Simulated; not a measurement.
How long does CCSD(T) take for CH6AlBO?

CH6AlBO (SMILES B[O][AlH][CH3]) has 10 atoms, and is taken here as neutral and with spin multiplicity 1. A run at the CCSD(T)/def2-TZVPP level (219 basis functions) finished in 82 s, on 2 threads of an Arm Neoverse V1. Every run below took under five minutes.

Neighbour distances include: Al–O 1.69 Å, Al–C 1.94 Å, B–O 1.33 Å, Al–H 1.58 Å. Single points, run with an electronic-structure code. Each one ran with 2 threads of an Arm Neoverse V1.

Method      Basis                       Energy (hartree)  Correlation energy (hartree)  HOMO–LUMO gap (eV)  Dipole (D)  Wall time  Notes
LDA         def2-TZVPP (219 functions)  −382.07576        –                             4.75                –           1.4 s
BLYP-D4     def2-TZVPP (219 functions)  −384.33311        –                             4.94                –           2.4 s
B97M-V      def2-TZVPP (219 functions)  −384.30374        –                             5.42                –           12 s
r²SCAN-D4   def2-TZVPP (219 functions)  −384.26032        –                             5.58                1.68        6.5 s      also forces
HSE06-D4    def2-TZVPP (219 functions)  −384.06981        –                             6.31                –           3.5 s
PBE0-D4     def2-TZVPP (219 functions)  −384.08446        –                             7.09                –           3.3 s
r²SCANh-D4  def2-TZVPP (219 functions)  −384.25254        –                             6.36                –           5.5 s
B2PLYP      def2-TZVPP (219 functions)  −384.14021        –                             –                   –           5.5 s      8 frozen orbitals
MP2         def2-QZVPP (421 functions)  −383.64134        −0.63674                      –                   –           22 s       8 frozen orbitals
RPA@PBE     def2-TZVPP (219 functions)  −383.96353        −1.01865                      –                   –           6.0 s      8 frozen orbitals
CCSD(T)     def2-TZVPP (219 functions)  −383.64434        −0.65436                      –                   –           82 s       8 frozen orbitals

On like hardware and at like settings, B2PLYP/def2-TZVPP took about 3.8 times as long as LDA/def2-TZVPP, RPA@PBE/def2-TZVPP about 4.1 times and CCSD(T)/def2-TZVPP about 56 times. No ratio to LDA/def2-TZVPP is drawn for r²SCAN-D4/def2-TZVPP or MP2/def2-QZVPP, since the runs differ in settings.

The CCSD(T)/def2-TZVPP run was launched with:
    dft run in.yaml --threads 2 --pin off --events-out ev --progress --plain --max-ram 4352MiB

Times are wall-clock times, each measured once on a host shared with other jobs, which makes it rough. The times of the program are those of a development build of December 2026. Unless noted, its times include a search for a lower state from other starts. The results hold for the settings shown, and need not be converged.
